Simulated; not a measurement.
# Timings for Cu2Zn5: PBE, PBE0 and more

Cu2Zn5 has 7 atoms, and is taken here as neutral and with spin multiplicity 3, which need not be its ground state. A run at the PBE0-D4/def2-TZVP level (330 basis functions) needed 2.6 min, on 4 threads of an Arm Neoverse N1. Every run below took under five minutes.

Neighbour distances: Zn–Zn 2.63 to 2.73 Å, Cu–Zn 2.44 to 3.00 Å, Cu–Cu 2.36 Å. Single points, computed with an electronic-structure code. Settings: def2-TZVP (330 functions); unrestricted; no search from other starts. Each run used 4 threads of an Arm Neoverse N1.

| Method | Energy (hartree) | Wall time | Notes |
| --- | --- | --- | --- |
| PBE-D4 | −12176.30931 | 45 s | started from an earlier run |
| r²SCAN-D4 | −12177.99427 | 2.0 min | started from an earlier run |
| PBE0-D4 | −12176.34780 | 2.6 min |  |

No ratio to PBE-D4 is drawn for r²SCAN-D4 or PBE0-D4, because of different settings or a start from an earlier run.

The PBE0-D4 run was launched with `dft run in.yaml --threads 4 --pin off --events-out ev --progress --plain --max-ram 8704MiB`.

Each time is the wall time of a single run on a host shared with other jobs, which makes it rough. The times of the program are those of a development build of December 2026. The results hold for the settings shown, and need not be converged.
